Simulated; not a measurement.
# The cost of calculations on C6H5ClF3FeOP

C6H5ClF3FeOP has 18 atoms, and is taken here with a charge of +1 and with spin multiplicity 2. A run at the PBE0-D4/def2-SVP level (232 basis functions) needed 42 s, on 6 threads of an AMD EPYC.

Neighbour distances include: Fe–Cl 2.29 Å, Fe–P 2.06 Å, Fe–C 1.75 to 2.10 Å, P–F 1.58 to 1.60 Å. Single points, run with an electronic-structure code. Settings: def2-SVP (232 functions); unrestricted; no search from other starts. Hardware for each run: 6 threads of an AMD EPYC.
- PBE-D4 (started from an earlier run): 18 s; energy −2669.53537 hartree
- r²SCAN-D4 (started from an earlier run): 44 s; energy −2670.36407 hartree
- PBE0-D4: 42 s; energy −2669.55554 hartree

No ratio to PBE-D4 is drawn for r²SCAN-D4 or PBE0-D4, because of different settings or a start from an earlier run.

The PBE0-D4 run was launched with `dft run in.yaml --threads 6 --pin off --events-out ev --progress --plain --max-ram 7833MiB`.

Times are wall-clock times, each measured once on a host shared with other jobs, which makes it rough. The times of the program are those of a development build of December 2026. Results belong to these settings; their convergence is not shown here.
